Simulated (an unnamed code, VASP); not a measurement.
# Mg4Zn2O6: results and run times by method

The system is an interface cell of composition Mg4Zn2O6. A run at the HSE06 level (12 atoms, 4×4×1 k mesh) took 21 min in VASP, with 1 MPI rank on an AMD EPYC (Zen 5).

Cell: 12 atoms, edges of 2.980, 2.980 and 12.742 Å, angles of 90°. Single points with forces and stress, computed with VASP 6.6.1. Settings: plane waves to 520 eV with PAW (Mg, O, Zn); no spin polarisation.
- PBEsol (6×6×1 mesh): 53 s with 1 MPI rank on an AMD EPYC 7R13 (Zen 3); gap 2.24 eV, largest force 0.044 eV/Å
- HSE06 (4×4×1 mesh; PRECFOCK = Fast): 21 min with 1 MPI rank on an AMD EPYC (Zen 5); gap 4.11 eV, largest force 0.111 eV/Å

No cost ratio is given, since the runs differ in hardware and settings. The time of HSE06 includes a first step with PBE, which took 34 s. A busy host probably lengthened the run of PBEsol.

The cell is the same as above. Single point with forces, populations and analysis of states, computed with the unnamed code. Settings: plane waves to 420 eV with PAW; a 4×4×1 k mesh; no spin polarisation. HSE06 result: gap 4.17 eV, largest force 0.071 eV/Å.

Each step of the HSE06 (VASP) run was launched with `mpirun -np 1 vasp_std > vasp.out`.

Times are wall-clock times, each measured once on a host shared with other jobs, which makes it rough. Gaps lie between the cell's highest filled and lowest empty level on the k mesh. The results hold for the settings shown, and need not be converged.
